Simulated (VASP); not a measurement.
# How long does r²SCAN take for Si?

The system is a crystal of composition Si. A relaxation of cell and atoms at the r²SCAN level (8 atoms, 4×4×4 k mesh) took 19 min in VASP, with 1 MPI rank on an AMD EPYC 7R13 (Zen 3).

Starting cell: 8 atoms, space group Pm-3n, edges of 5.468 Å, angles of 90°, 20.44 Å³ per atom. Relaxations of cell and atoms, computed with VASP 6.6.1. Settings: plane waves to 600 eV with PAW (Si); a 4×4×4 k mesh; no spin polarisation.

| Method | Relaxed volume (Å³/atom) | Gap (eV) | Wall time | Hardware |
| --- | --- | --- | --- | --- |
| PBE | 14.80 | none | 2.7 min | 1 MPI rank, Intel Xeon Platinum 8259CL (Cascade Lake) |
| PBEsol | 14.40 | none | 1.8 min | 1 MPI rank, Intel Xeon Platinum 8259CL (Cascade Lake) |
| r²SCAN | 14.20 | none | 19 min | 1 MPI rank, AMD EPYC 7R13 (Zen 3) |

No ratio to PBE is drawn for r²SCAN, since the runs differ in hardware. The cell relaxes to 14.20 Å³ per atom with r²SCAN, against 14.80 with PBE. The time of r²SCAN includes a first step with PBE, which took 66 s.

Each step of the r²SCAN run was launched with `mpirun -np 1 vasp_std > vasp.out`.

Each time is the wall time of a single run on a host shared with other jobs, which makes it rough. Results belong to these settings; their convergence is not shown here.
